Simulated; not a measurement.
# Timings for C2H5B: PBE, CCSD(T) and more

C2H5B has 8 atoms, and is taken here as neutral and with spin multiplicity 1. A run at the CCSD(T)/def2-TZVPP level (163 basis functions) needed 14 s, on 2 threads of an Arm Neoverse V2.

Neighbour distances include: C–C 1.31 Å, B–C 1.36 Å, C–H 1.09 Å, B–H 1.17 Å. No bond of normal length joins C2H3B and H2, which come within 2.55 Å. Single points, computed with an electronic-structure code. Settings: def2-TZVPP (163 functions). Hardware for each run: 2 threads of an Arm Neoverse V2.
- PBE-D4: 1.0 s; energy −103.81106 hartree
- r²SCAN-D4: 2.0 s; energy −103.89356 hartree
- B3LYP-D4: 1.2 s; energy −103.98893 hartree
- PBE0-D4: 1.2 s; energy −103.82282 hartree, HOMO–LUMO gap 3.74 eV
- ωB97M-V: 4.1 s; energy −103.90079 hartree
- CCSD(T) (3 frozen orbitals): 14 s; energy −103.71578 hartree, correlation energy −0.48991 hartree

At the same numerical settings on the same kind of machine, r²SCAN-D4 took about 2.0 times as long as PBE-D4, ωB97M-V about 4.1 times and CCSD(T) about 14 times.

The CCSD(T) run was launched with `dft run in.yaml --threads 2 --pin off --events-out ev --progress --plain --max-ram 4352MiB`.

Times are wall-clock times, each measured once on a shared host, where other jobs can slow it. The program was a development build of December 2026, and later builds may differ in speed. Unless noted, its times include a search for a lower state from other starts. The results hold for the settings shown, and need not be converged.
